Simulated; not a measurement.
# What PBE0 and CCSD(T) cost for CH5BClLiSi

CH5BClLiSi has 10 atoms, and is taken here as neutral and with spin multiplicity 1. A run at the CCSD(T)/def2-SVP level (98 basis functions) finished in 4.2 s, on 2 threads of an Arm Neoverse V2.

Neighbour distances include: B–Cl 1.90 Å, Si–C 1.85 Å, Li–Cl 2.29 Å, Li–Si 2.52 Å. Single points, computed with an electronic-structure code. Each one ran with 2 threads of an Arm Neoverse V2.
- PBE0 (def2-TZVPD, 225 functions; also forces): 6.6 s; energy −822.91015 hartree, HOMO–LUMO gap 5.57 eV, dipole 3.61 D
- MP2 (def2-TZVPP, 235 functions; 12 frozen orbitals): 3.9 s; energy −822.09519 hartree, correlation energy −0.64071 hartree
- CCSD(T) (def2-SVP, 98 functions; 12 frozen orbitals): 4.2 s; energy −821.66616 hartree, correlation energy −0.54514 hartree

No ratio to PBE0/def2-TZVPD is drawn for MP2/def2-TZVPP or CCSD(T)/def2-SVP, since the runs differ in settings.

The CCSD(T)/def2-SVP run was launched with `dft run input.yaml --threads 2 --pin off --max-ram 4350MiB --events-out events.jsonl --progress --plain --runs-dir runs`.

Times are wall-clock times, each measured once on a host shared with other jobs, which makes it rough. The times of the program are those of a development build of December 2026. Unless noted, its times include a search for a lower state from other starts. Results belong to these settings; their convergence is not shown here.
